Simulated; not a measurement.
# How long does r²SCAN take for Hf2MnRh?

The system is a crystal of composition Hf2MnRh. A relaxation of cell and atoms at the r²SCAN level (4 atoms, 12×12×12 k mesh) needed 2.5 min, on 1 thread of an Arm Neoverse V2.

Starting cell: 4 atoms, space group Fm-3m, edges of 4.550 Å, angles of 60°, 16.65 Å³ per atom. Relaxations of cell and atoms, computed with an electronic-structure code. Settings: a 12×12×12 k mesh; no spin polarisation.
- PBE (plane waves to 420 eV with PAW): 63 s on 1 thread of an Arm Neoverse V1; relaxed volume 16.62 Å³/atom, no gap
- r²SCAN (plane waves to 500 eV with PAW): 2.5 min on 1 thread of an Arm Neoverse V2; relaxed volume 16.36 Å³/atom, no gap

No cost ratio is given, since the runs differ in hardware and settings.

The r²SCAN run was launched with `dft run input.yaml --threads 1 --pin off --max-ram 2560MiB --backend cpu --events-out ev --progress --plain --runs-dir out`.

Each time is the wall time of a single run on a host shared with other jobs, which makes it rough. The program was a development build of December 2026, and later builds may differ in speed. The results hold for the settings shown, and need not be converged.
